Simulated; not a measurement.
Timings for MnAl31N32: PBEsol and HSE06

The system is a supercell of composition MnAl31N32 with a charge of +3 per cell. A run at the HSE06 level (64 atoms, 1×1×1 shifted k mesh) needed 7.5 min, on 7 threads of an Arm Neoverse V2. Every run below took under ten minutes.

Cell: 64 atoms, edges of 8.755 Å, angles of 90°, 10.49 Å³ per atom. Single point with forces, populations and analysis of states, run with an electronic-structure code. Settings: plane waves to 420 eV with PAW; a 1×1×1 shifted k mesh; spin-polarised; symmetry off. HSE06 took 7.5 min on 7 threads of an Arm Neoverse V2. Result: gap 0.70 eV, largest force 0.178 eV/Å, net moment 1.00 μB.

Starting cell: 64 atoms, edges of 8.755 Å, angles of 90°, 10.49 Å³ per atom. Its atoms' positions may differ from those above. Relaxation of the atoms, run with an electronic-structure code. Further output: populations. Settings: plane waves to 420 eV with PAW; a 1×1×1 shifted k mesh; spin-polarised; symmetry off. PBEsol took 2.5 min on 7 threads of an Arm Neoverse V2. Result: gap 0.06 eV, net moment 1.00 μB.

The HSE06 run was launched with:
    dft run in.yaml --threads 7 --pin off --max-ram 13300MiB --runs-dir r --events-out ev --progress --plain

Times are wall-clock times, each measured once on a host shared with other jobs, which makes it rough. The program was a development build of December 2026, and later builds may differ in speed. With spin, its times can include a search for a lower state. Gaps lie between the cell's highest filled and lowest empty level on the k mesh. The 1×1×1 mesh is coarse, and a denser one would cost more. The results hold for the settings shown, and need not be converged.
